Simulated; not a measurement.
# What PBE and r²SCAN cost for Al7N

The system is a crystal of composition Al7N. A run at the r²SCAN level (8 atoms, 12×12×12 k mesh) finished in 28 s, on 1 thread of an Intel Xeon 6975P-C (Granite Rapids). Every run below took under five minutes.

Cell: 8 atoms, space group R-3m, edges of 16.190 Å, angles of 10.3°, 14.62 Å³ per atom. Single points with forces and stress, computed with an electronic-structure code. Settings: a 12×12×12 k mesh; no spin polarisation. Each one ran with 1 thread of an Intel Xeon 6975P-C (Granite Rapids).

| Method | Basis | Gap (eV) | Pressure (GPa) | Largest force (eV/Å) | Wall time | Notes |
| --- | --- | --- | --- | --- | --- | --- |
| PBE | PAW, 420 eV | none | 0.0 | 0.003 | 96 s | also bands on a path, DOS, Bader charges, populations and fields on a grid |
| r²SCAN | PAW, 500 eV | none | −3.5 | 0.128 | 28 s |  |

No cost ratio is given, since the runs differ in settings.

The r²SCAN run was launched with `dft run input.yaml --threads 1 --pin off --max-ram 2560MiB --backend cpu --events-out ev --progress --plain --runs-dir out`.

Each time is the wall time of a single run on a shared host, where other jobs can slow it. The times of the program are those of a development build of December 2026. Results belong to these settings; their convergence is not shown here.
